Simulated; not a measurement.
# GaAl2Sb3 at 4 levels of theory: results, times and hardware

The system is a crystal of composition GaAl2Sb3. A run at the HSE06 level (6 atoms, 6×6×6 k mesh) took 2.8 min, on one NVIDIA H100 GPU and 2 threads of an AMD EPYC 7R13 (Zen 3). Every run below took under five minutes.

Cell: 6 atoms, space group I-4m2, edges of 9.740 Å, angles of 154.1°, 154.1° and 36.9°, 29.27 Å³ per atom. Single points with forces, stress and bands on a path, run with an electronic-structure code. Settings: no spin polarisation.
- PBE (plane waves to 420 eV with PAW; 8×8×8 mesh): 24 s on 2 threads of an AMD EPYC 7R13 (Zen 3); gap 0.73 eV, pressure 1.4 GPa, largest force 0.061 eV/Å
- r²SCAN (plane waves to 500 eV with PAW; 8×8×8 mesh): 25 s on 2 threads of an AMD EPYC 7R13 (Zen 3); gap 1.08 eV, pressure 0.0 GPa, largest force 0.002 eV/Å
- HSE06 (plane waves to 420 eV with PAW; 6×6×6 mesh; also fields on a grid): 2.8 min on one NVIDIA H100 GPU and 2 threads of an AMD EPYC 7R13 (Zen 3); gap 1.40 eV, pressure −0.1 GPa, largest force 0.032 eV/Å
- PBE0 (plane waves to 420 eV with PAW; 6×6×6 mesh; also fields on a grid): 3.1 min on one NVIDIA H100 GPU and 2 threads of an AMD EPYC 7R13 (Zen 3); gap 1.97 eV, pressure −0.2 GPa, largest force 0.022 eV/Å

No ratio to PBE is drawn for r²SCAN, HSE06 or PBE0, since the runs differ in hardware or settings.

Starting cell: 6 atoms, space group I-4m2, edges of 9.829 Å, angles of 154.1°, 154.1° and 36.9°, 30.09 Å³ per atom. Relaxation of cell and atoms, computed with an electronic-structure code. Settings: plane waves to 500 eV with PAW; an 8×8×8 k mesh; no spin polarisation. r²SCAN took 95 s on 2 threads of an AMD EPYC 7R13 (Zen 3). Result: relaxed volume 29.27 Å³/atom, gap 1.08 eV.

The r²SCAN (relaxation) run was launched with `dft run input.yaml --threads 2 --pin off --max-ram 29491MiB --backend cpu --events-out ev --progress --plain --runs-dir out`.

Times are wall-clock times, each measured once on a shared host, where other jobs can slow it. Other jobs may have used the GPU too. The program was a development build of December 2026, and later builds may differ in speed. Gaps are read on the k mesh, which can miss the band edges. The results hold for the settings shown, and need not be converged.
